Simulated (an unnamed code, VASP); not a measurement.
# Cu2GeCl4 at 2 levels of theory: results, times and hardware

The system is a crystal of composition Cu2GeCl4. A relaxation of cell and atoms at the r²SCAN+rVV10 level (7 atoms, 6×6×4 k mesh) finished in 2.3 min in the unnamed code, on 4 threads of an Arm Neoverse V1.

Starting cell: 7 atoms, space group C2/m, edges of 6.481, 6.481 and 6.573 Å, angles of 100°, 100° and 34.3°, 21.86 Å³ per atom. Relaxation of cell and atoms, computed with the unnamed code. Further output: fields on a grid. Settings: plane waves to 500 eV with PAW; a 6×6×4 k mesh; no spin polarisation. r²SCAN+rVV10 took 2.3 min on 4 threads of an Arm Neoverse V1. Result: relaxed volume 21.59 Å³/atom, gap 2.05 eV.

The cell is the same as at the start above. Single point with forces and stress, run with VASP 6.6.1. Settings: plane waves to 600 eV with PAW (Cl, Cu, Ge_d); a 6×6×4 k mesh; no spin polarisation; PBEsol. Result: gap 1.80 eV, pressure 0.1 GPa, largest force 0.025 eV/Å.

The r²SCAN+rVV10 run was launched with `dft run input.yaml --threads 4 --pin off --max-ram 4608MiB --backend cpu --events-out ev --progress --plain --runs-dir out`.

Times are wall-clock times, each measured once on a host shared with other jobs, which makes it rough. The times of the unnamed code are those of a development build of December 2026. Gaps are read on the k mesh, which can miss the band edges. The results hold for the settings shown, and need not be converged.
